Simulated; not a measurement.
# How long does r²SCAN take for Hg2Cd3Te5?

The system is a crystal of composition Hg2Cd3Te5. A run at the r²SCAN level (10 atoms, 12×12×12 k mesh) took 21 min, on 4 threads of an AMD EPYC (Zen 3).

Cell: 10 atoms, space group I4/mmm, edges of 15.662 Å, angles of 164.1°, 164.1° and 22.6°, 28.84 Å³ per atom. Single points with forces, stress, bands on a path, DOS, Bader charges, populations and fields on a grid, run with an electronic-structure code. Settings: a 12×12×12 k mesh; no spin polarisation. Each one ran with 4 threads of an AMD EPYC (Zen 3).

| Method | Basis | Gap (eV) | Pressure (GPa) | Largest force (eV/Å) | Wall time |
| --- | --- | --- | --- | --- | --- |
| PBE | PAW, 420 eV | none | 0.0 | 0.009 | 11 min |
| r²SCAN | PAW, 500 eV | none | −1.1 | 0.026 | 21 min |

No cost ratio is given, since the runs differ in settings.

The r²SCAN run was launched with `dft run input.yaml --threads 4 --pin off --max-ram 8192MiB --backend cpu --events-out ev --progress --plain --runs-dir out`.

Times are wall-clock times, each measured once on a host shared with other jobs, which makes it rough. The program was a development build of December 2026, and later builds may differ in speed. Results belong to these settings; their convergence is not shown here.
